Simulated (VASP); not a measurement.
# SnTe (Fm-3m) in VASP: settings compared

Aim: see how the results for SnTe move with the level of theory and the settings. Levels: PBEsol, PBE. Tasks: elastic constants, work function.

Program: VASP 6.6.1. These are calculated values, not measurements. Logs are shortened: lines on timing, memory, paths and dates and some standing lists are left out, and cuts for length are marked.

### 1 Starting point

It takes space group Fm-3m (No. 225, cubic). Conventional cell: a = 6.302 Å, b = 6.302 Å, c = 6.302 Å, α = 90.00°, β = 90.00°, γ = 90.00°. Te (site symmetry m-3m) is surrounded by 6 Sn at 3.15 Å. Sn (site symmetry m-3m) is surrounded by 6 Te at 3.15 Å.

### 2 Elastic constants, PBEsol

File INCAR:

```
SYSTEM = SnTe
ALGO     = Normal         ! electronic algorithm
EDIFF    = 1E-8           ! SCF threshold, eV
ENCUT    = 600            ! plane-wave cutoff, eV
GGA      = PS             ! functional
IBRION   = 6              ! ionic algorithm
ISIF     = 3              ! what is computed and relaxed
ISMEAR   = 0              ! smearing method
LASPH    = .TRUE.         ! aspherical terms in the spheres
LCHARG   = .FALSE.        ! write CHGCAR
LREAL    = .FALSE.        ! projectors in reciprocal space
LWAVE    = .FALSE.        ! write WAVECAR
NBANDS   = 17             ! bands
NELM     = 80             ! most SCF steps
NFREE    = 2            
NSW      = 1              ! ionic steps
POTIM    = 0.015          ! step
PREC     = Accurate       ! precision mode
SIGMA    = 0.01           ! smearing width, eV
```

File KPOINTS:

```
k-points
0
G
  5 5 5
  0 0 0
```

File POSCAR:

```
SnTe
1.0
    0.0000000000      3.1508500000      3.1508500000
    3.1508500000      0.0000000000      3.1508500000
    3.1508500000      3.1508500000      0.0000000000
Te Sn
1 1
Direct
    0.5000000000      0.5000000000      0.5000000000
    0.0000000000      0.0000000000      0.0000000000
```

Potentials or basis: VASP PAW PBE potentials, release 64 (Te, Sn_d).

The run is started by

```sh
cat potpaw_PBE.64/Te/POTCAR potpaw_PBE.64/Sn_d/POTCAR > POTCAR
mpirun -np 1 vasp_std > vasp.out
```

OUTCAR:

```text
SYSTEM = SnTe
   EDIFF = 1E-8
   ENCUT = 600
   GGA = PS
   IBRION = 6
   ISIF = 3
   ISMEAR = 0
   LASPH = .TRUE.
   LREAL = .FALSE.
   NELM = 80
   NFREE = 2
   NSW = 1
   POTIM = 0.015
   PREC = Accurate

 ion  position               nearest neighbor table
   1  0.500  0.500  0.500-   2 3.15   2 3.15   2 3.15   2 3.15   2 3.15   2 3.15
   2  0.000  0.000  0.000-   1 3.15   1 3.15   1 3.15   1 3.15   1 3.15   1 3.15

  LATTYP: Found a face centered cubic cell.
 ALAT       =     6.3017000000

  Lattice vectors:

 A1 = (   0.0000000000,   3.1508500000,   3.1508500000)
 A2 = (   3.1508500000,   0.0000000000,   3.1508500000)
 A3 = (   3.1508500000,   3.1508500000,   0.0000000000)

Analysis of symmetry for initial positions (statically):
=====================================================================
 Subroutine PRICEL returns:
 Original cell was already a primitive cell.

 Routine SETGRP: Setting up the symmetry group for a
 face centered cubic supercell.

 Subroutine GETGRP returns: Found 48 space group operations
 (whereof 48 operations were pure point group operations)
 out of a pool of 48 trial point group operations.

The static configuration has the point symmetry O_h .

Analysis of symmetry for dynamics (positions and initial velocities):
=====================================================================
 Subroutine PRICEL returns:
 Original cell was already a primitive cell.

 Routine SETGRP: Setting up the symmetry group for a
 face centered cubic supercell.

 Subroutine GETGRP returns: Found 48 space group operations
 (whereof 48 operations were pure point group operations)
 out of a pool of 48 trial point group operations.

The dynamic configuration has the point symmetry O_h .

 Subroutine INISYM returns: Found 48 space group operations
 (whereof 48 operations are pure point group operations),
 and found     1 'primitive' translations

----------------------------------------------------------------------------------------

                                     Primitive cell

  volume of cell :      62.5624

  direct lattice vectors                    reciprocal lattice vectors
     0.000000000  3.150850000  3.150850000    -0.158687338  0.158687338  0.158687338
     3.150850000  0.000000000  3.150850000     0.158687338 -0.158687338  0.158687338
     3.150850000  3.150850000  0.000000000     0.158687338  0.158687338 -0.158687338

  length of vectors
     4.455974803  4.455974803  4.455974803     0.274854533  0.274854533  0.274854533

  position of ions in fractional coordinates (direct lattice)
     0.500000000  0.500000000  0.500000000
     0.000000000  0.000000000  0.000000000

  ion indices of the primitive-cell ions
   primitive index   ion index
                 1           1
                 2           2

----------------------------------------------------------------------------------------

 KPOINTS: k-points

Automatic generation of k-mesh.
 Grid dimensions read from file:
 generate k-points for:    5    5    5

 Generating k-lattice:

  Cartesian coordinates                     Fractional coordinates (reciprocal lattice)
    -0.031737468  0.031737468  0.031737468     0.200000000  0.000000000  0.000000000
     0.031737468 -0.031737468  0.031737468     0.000000000  0.200000000  0.000000000
[... 66 lines left out ...]
  Thomas-Fermi vector in A             =   2.256026
   LORBIT       =      0    0 simple, 1 ext, 2 COOP (PROOUT), +10 PAW based schemes
   GGA     = PS    functional components
   LHFCALC =     F    Hartree Fock is set to
   AEXX    =    0.0000 exact exchange contribution
   IVDW    =     0    specifies the selected vdW correction
   LEPSILON=     F    determine dielectric tensor
   LRPA    =     F    only Hartree local field effects (RPA)
 finite differences with symmetry
 non-spin polarized calculation
 Gauss-broadening in eV      SIGMA  =   0.01
  energy-cutoff  :      600.00
  volume of cell :       62.56
 maximum number of plane-waves:      2107
   NGX = 17   NGY = 17   NGZ = 17

--------------------------------------- Ionic step        1  -------------------------------------------

 number of electron      19.9999998 magnetization

 Free energy of the ion-electron system (eV)
  ---------------------------------------------------
  ext. energy  EPLUGINS =         0.00000000
  ---------------------------------------------------
  free energy    TOTEN  =        -8.34625855 eV

  energy without entropy =       -8.34625855  energy(sigma->0) =       -8.34625855

------------------------ aborting loop because EDIFF is reached ----------------------------------------

  FORCE on cell =-STRESS in cart. coord.  units (eV):
  Direction    XX          YY          ZZ          XY          YZ          ZX
  --------------------------------------------------------------------------------------
  -------------------------------------------------------------------------------------
  Total       -0.1408438     -0.1408438     -0.1408438     -0.0000000      0.0000000     -0.0000000
  in kB       -3.6069080     -3.6069080     -3.6069080     -0.0000000      0.0000000     -0.0000000
  external PRESSURE =      -3.6069080 kB  Pullay stress =       0.0000000 kB
[... 89 lines left out ...]
  FREE ENERGIE OF THE ION-ELECTRON SYSTEM (eV)
  ---------------------------------------------------
  free  energy   TOTEN  =        -8.3421348024 eV

  energy  without entropy=       -8.3421348024  energy(sigma->0) =       -8.34213480

[... ionic steps 4 to 14 ...]

--------------------------------------- Ionic step       15  -------------------------------------------

 number of electron      19.9999998 magnetization

------------------------ aborting loop because EDIFF is reached ----------------------------------------
[... 67 lines left out ...]
--------------------------------------- Ionic step       17  -------------------------------------------

 number of electron      19.9999999 magnetization

 Free energy of the ion-electron system (eV)
  ---------------------------------------------------
  ext. energy  EPLUGINS =         0.00000000
  ---------------------------------------------------
  free energy    TOTEN  =        -8.34629062 eV

  energy without entropy =       -8.34629062  energy(sigma->0) =       -8.34629062

 E-fermi :   6.5138     XC(G=0):  -9.6583

 val. band max:        6.4518019982   @ k =   0.0000  -0.2000   0.2000
 cond. band min:       7.3392805623   @ k =   0.4000   0.0000   0.0000
 fundamental gap:      0.8874785640
 Fermi energy:         6.5138275010

 k-point     1 :       0.0000    0.0000    0.0000
  band No.  band energies     occupation
      1     -14.9928      2.00000
      2     -14.9928      2.00000
      3     -14.9852      2.00000
      4     -14.9852      2.00000
      5     -14.9852      2.00000
      6      -6.0241      2.00000
[... 378 lines left out ...]
  FREE ENERGIE OF THE ION-ELECTRON SYSTEM (eV)
  ---------------------------------------------------
  free  energy   TOTEN  =        -8.3462906153 eV

  energy  without entropy=       -8.3462906153  energy(sigma->0) =       -8.34629062

 INTERNAL STRAIN TENSORS FROM STRAINED CELLS
 ============================================

 INTERNAL STRAIN TENSOR FOR ION    1 for displacements in x,y,z  (eV/Angst):
          X           Y           Z          XY          YZ          ZX
  --------------------------------------------------------------------------------
  x     0.00000     0.00000    -0.00000     0.00000     0.00000     0.00000
  y     0.00000     0.00000    -0.00000     0.00000     0.00000     0.00000
  z    -0.00000    -0.00000     0.00000     0.00000     0.00000     0.00000

 INTERNAL STRAIN TENSORS FROM DISPLACED ATOMS
 ============================================

 INTERNAL STRAIN TENSOR FOR ION    1 for displacements in x,y,z  (eV/Angst):
          X           Y           Z          XY          YZ          ZX
  --------------------------------------------------------------------------------
  x     0.00000     0.00000     0.00000     0.00000     0.00000     0.00000
  y     0.00000     0.00000     0.00000     0.00000     0.00000     0.00000
  z     0.00000     0.00000     0.00000     0.00000     0.00000     0.00000

 INTERNAL STRAIN TENSOR FOR ION    2 for displacements in x,y,z  (eV/Angst):
          X           Y           Z          XY          YZ          ZX
  --------------------------------------------------------------------------------
  x     0.00000     0.00000     0.00000     0.00000     0.00000     0.00000
  y     0.00000     0.00000     0.00000     0.00000     0.00000     0.00000
  z     0.00000     0.00000     0.00000     0.00000     0.00000     0.00000

 Eigenvectors and eigenvalues of the dynamical matrix
 ----------------------------------------------------

   1 f  =    0.002074 THz     0.013031 2PiTHz    0.069179 cm-1     0.008577 meV
             X         Y         Z           dx          dy          dz
      3.150850  3.150850  3.150850     0.589943   -0.392880   -0.117034
      0.000000  0.000000  0.000000     0.571260   -0.380438   -0.113328
[... 21 lines left out ...]
   6 f/i=    1.056797 THz     6.640049 2PiTHz   35.250939 cm-1     4.370557 meV
             X         Y         Z           dx          dy          dz
      3.150850  3.150850  3.150850     0.000000    0.000000   -0.695640
      0.000000  0.000000  0.000000     0.000000    0.000000    0.718391

--------------------------------------------------------------------------------------------------------

 ELASTIC MODULI CONTR FROM IONIC RELAXATION (kBar)
 Direction    XX          YY          ZZ          XY          YZ          ZX
 --------------------------------------------------------------------------------
 XX           0.0000      0.0000      0.0000      0.0000      0.0000      0.0000
 YY           0.0000      0.0000      0.0000      0.0000      0.0000      0.0000
 ZZ           0.0000      0.0000      0.0000      0.0000      0.0000      0.0000
 XY           0.0000      0.0000      0.0000      0.0000      0.0000      0.0000
 YZ           0.0000      0.0000      0.0000      0.0000      0.0000      0.0000
 ZX           0.0000      0.0000      0.0000      0.0000      0.0000      0.0000
 --------------------------------------------------------------------------------

 TOTAL ELASTIC MODULI (kBar)
 Direction    XX          YY          ZZ          XY          YZ          ZX
 --------------------------------------------------------------------------------
 XX        1341.3309      6.5451      6.5451      0.0000     -0.0000      0.0000
 YY           6.5451   1341.3309      6.5451      0.0000      0.0000      0.0000
 ZZ           6.5451      6.5451   1341.3309      0.0000     -0.0000     -0.0000
 XY           0.0000      0.0000      0.0000    168.3683      0.0000      0.0000
 YZ          -0.0000      0.0000     -0.0000      0.0000    168.3683      0.0000
 ZX           0.0000      0.0000     -0.0000      0.0000      0.0000    168.3683
 --------------------------------------------------------------------------------
```

It took 3.2 min on 1 thread of Intel Xeon 6975P-C (Granite Rapids), shared host; peak memory 0.25 GiB.

Results:

* Elastic constants C11, C12, C44: 134, 0, 17 GPa
* Voigt bulk modulus: 45 GPa
* Highest phonon frequency at Γ, LO-TO splitting left out: 0 cm⁻¹
* Most unstable mode: 35i cm⁻¹

Phonon frequencies in cm⁻¹ (negative: imaginary):
```
              q point        frequencies
(0.000, 0.000, 0.000)  -35 -35 -35 0 0 0
```

Elastic tensor in Voigt notation (GPa, in the Cartesian axes of the cell as first typed):
```
134   0   0   0   0   0
  0 134   0   0   0   0
  0   0 134   0   0   0
  0   0   0  17   0   0
  0   0   0   0  17   0
  0   0   0   0   0  17
```

Clamped-ion elastic tensor (GPa):
```
134   0   0   0   0   0
  0 134   0   0   0   0
  0   0 134   0   0   0
  0   0   0  17   0   0
  0   0   0   0  17   0
  0   0   0   0   0  17
```

Note on the elastic constants: the cell is under a tension of 0.36 GPa (a pressure of −0.36 GPa), the mean of the first three numbers on the first "in kB" line of OUTCAR. VASP's IBRION = 6 tables leave the pressure out of the nine constants of the upper-left block (C11, C12, …, C33). This is a convention, and it matters only for a stressed cell: the moduli and the test of stability need the slopes of stress against strain, which include it. So 0.36 GPa was taken from those nine, and the others, such as C44, are unchanged. The table in the OUTCAR excerpt is as VASP printed it.

Caveat: some modes are imaginary; this odd mesh misses L, where the gap lies, so gap, dielectric constants and Born charges aren't listed; the PAW data sets were made with another functional, which shifts forces and pressure a little.

### 3 Work function, PBE

File INCAR:

```
SYSTEM = SnTe
PREC = Accurate
ENCUT = 310
EDIFF = 1E-6
ISMEAR = 0
SIGMA = 0.1
LREAL = .FALSE.
LASPH = .TRUE.
ALGO = Normal
NELM = 150
LWAVE = .FALSE.
LCHARG = .FALSE.
GGA = PE
KPAR = 4
LVHAR = .TRUE.
LVACPOTAV = .TRUE.
LDIPOL = .TRUE.
IDIPOL = 3
DIPOL = 0.5 0.5 0.5
AMIN = 0.01
```

File KPOINTS:

```
Automatic mesh
0
Gamma
  6 6 1
  0 0 0
```

File POSCAR:

```
SnTe
1.0
    4.5282861031      0.0000000000      0.0000000000
   -2.2641430515      3.9216108008      0.0000000000
    0.0000000000      0.0000000000     20.5459951801
Te Sn
2 2
Direct
    0.1666666667      0.5833333333      0.3650346422
    0.8333333333      0.9166666667      0.5449884526
    0.5000000000      0.2500000000      0.4550115474
    0.1666666667      0.5833333333      0.6349653578
```

Potentials or basis: VASP PAW PBE potentials, release 64 (Te, Sn_d).

The run is started by

```sh
cat potpaw_PBE.64/Te/POTCAR potpaw_PBE.64/Sn_d/POTCAR > POTCAR
mpirun -np 4 vasp_std > vasp.out
```

OUTCAR:

```text
SYSTEM = SnTe
   PREC = Accurate
   ENCUT = 310
   EDIFF = 1E-6
   ISMEAR = 0
   LREAL = .FALSE.
   LASPH = .TRUE.
   NELM = 150
   GGA = PE

 Found      7 irreducible k-points:

 Following reciprocal coordinates:
            Coordinates               Weight
  0.000000  0.000000  0.000000      1.000000
  0.166667  0.000000  0.000000      6.000000
  0.333333  0.000000  0.000000      6.000000
  0.500000  0.000000  0.000000      3.000000
  0.166667  0.166667  0.000000      6.000000
  0.333333  0.166667  0.000000     12.000000
   k-points           NKPTS =      7   k-points in BZ     NKDIM =      7   number of bands    NBANDS=     24
   number of dos      NEDOS =    301   number of ions     NIONS =      4
   total plane-waves  NPLWV =  94080
   dimension x,y,z NGX =    28 NGY =   28 NGZ =  120
   dimension x,y,z NGXF=    56 NGYF=   56 NGZF=  240
   ions per type =               2   2
   NGX,Y,Z   is equivalent  to a cutoff of  10.28, 10.28,  9.71 a.u.
   NGXF,Y,Z  is equivalent  to a cutoff of  20.56, 20.56, 19.42 a.u.
 SYSTEM =  SnTe
   PREC   = accura    normal or accurate (medium, high low for compatibility)
   ISTART =      0    job   : 0-new  1-cont  2-samecut
   ICHARG =      2    charge: 1-file 2-atom 10-const
   ISPIN  =      1    spin polarized calculation?
   LNONCOLLINEAR =      F non collinear calculations
   LSORBIT =      F    spin-orbit coupling
   LASPH  =      T    aspherical Exc in radial PAW
[... 69 lines left out ...]
 E-fermi :  -0.6003     XC(G=0):  -4.1316

 val. band max:       -0.9619956724   @ k =   0.1667   0.0000   0.0000
 cond. band min:      -0.2543419072   @ k =   0.5000   0.0000   0.0000
 fundamental gap:      0.7076537652
 Fermi energy:        -0.6003373210

 k-point     1 :       0.0000    0.0000    0.0000
  band No.  band energies     occupation
      1     -22.6577      2.00000
      2     -22.6577      2.00000
      3     -22.6269      2.00000
      4     -22.6269      2.00000
      5     -22.6189      2.00000
      6     -21.8948      2.00000
[... 151 lines left out ...]
     23       1.0646      0.00000
     24       2.5742      0.00000

 [... further k-points ...]
[... 5 lines left out ...]
  --------------------------------------------------------------------------------------
  -------------------------------------------------------------------------------------
  Total       -3.4620879     -3.4620879     -3.6521877     -0.0000000      0.0000000      0.0000000
  in kB      -15.2027845    -15.2027845    -16.0375545     -0.0000000      0.0000000      0.0000000
  external PRESSURE =     -15.4810411 kB  Pullay stress =       0.0000000 kB

 VOLUME and BASIS-vectors are now :
 -----------------------------------------------------------------------------
  energy-cutoff  :      310.00
  volume of cell :      364.86
      direct lattice vectors                 reciprocal lattice vectors
     4.528286103  0.000000000  0.000000000     0.220834103  0.127498629  0.000000000
    -2.264143052  3.921610801  0.000000000     0.000000000  0.254997258  0.000000000
     0.000000000  0.000000000 20.545995180     0.000000000  0.000000000  0.048671286

 POSITION                                       TOTAL-FORCE (eV/Angst)
 -----------------------------------------------------------------------------------
     -0.56604      2.28761      7.50000         0.000000     -0.000000      1.390788
      1.69811      3.59481     11.19733         0.000000     -0.000000      1.520021
      1.69811      0.98040      9.34867         0.000000     -0.000000     -1.910888
     -0.56604      2.28761     13.04600        -0.000000      0.000000     -0.999920
 -----------------------------------------------------------------------------------
    total drift:                               -0.000003      0.000002      0.004284

  FREE ENERGIE OF THE ION-ELECTRON SYSTEM (eV)
  ---------------------------------------------------
  free  energy   TOTEN  =       -14.0074649891 eV

  energy  without entropy=      -14.0074649277  energy(sigma->0) =      -14.00746496

 vacuum level on the upper side and lower side of the slab         2.856         4.662
```

Wall time 34 s (4 MPI ranks of Intel Xeon Platinum 8259CL at 2.50GHz (Skylake/Cascade Lake), shared host); peak memory 0.29 GiB.

These settings aren't checked as converged: the numbers below hold their error.

Results:

| Item | Value |
| --- | --- |
| Free energy | -14.0075 eV |
| Largest force | 1.911 eV/Å |
| Band gap on the k mesh | 0.71 eV, indirect (least direct gap 0.79 eV) |
| Ionisation potential of the upper face | 3.82 eV |

Caveat: spin-orbit coupling is left out, which moves the levels of the heavy elements.

(Part 1 of 3 ends here.)
